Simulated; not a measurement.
# What PBE and B2PLYP cost for C2H3O

C2H3O (SMILES [C-]#[O+].[CH3]) has 6 atoms, and is taken here as neutral and with spin multiplicity 2. A geometry optimisation at the B2PLYP/def2-TZVPP level (135 basis functions) took 16 min, on 2 threads of an Intel Xeon at 2.5 GHz (Skylake/Cascade Lake).

Neighbour distances at the start: C–O 1.12 Å, C–H 1.08 Å. No bond of normal length joins CO and CH3, which come within 3.31 Å. Geometry optimisations, computed with an electronic-structure code. Settings: def2-TZVPP (135 functions); unrestricted. Hardware for each run: 2 threads of an Intel Xeon at 2.5 GHz (Skylake/Cascade Lake).

| Method | Energy (hartree) | Dipole (D) | Wall time | Notes |
| --- | --- | --- | --- | --- |
| PBE-D4 | −153.02628 | 0.44 | 46 s |  |
| r²SCAN-D4 | −153.12880 | 0.18 | 72 s |  |
| B3LYP-D4 | −153.22494 | 0.14 | 54 s |  |
| B2PLYP | −153.10089 | – | 16 min | 3 frozen orbitals |

No ratio to PBE-D4 is drawn for r²SCAN-D4, B3LYP-D4 or B2PLYP, because of possibly different numbers of steps.

The B2PLYP run was launched with `dft run input.yaml --threads 2 --pin off --max-ram 5120MiB --backend cpu --events-out ev --progress --plain --runs-dir out`.

Each time is the wall time of a single run on a host shared with other jobs, which makes it rough. The times of the program are those of a development build of December 2026. Unless noted, its times include a search for a lower state from other starts. The results hold for the settings shown, and need not be converged.
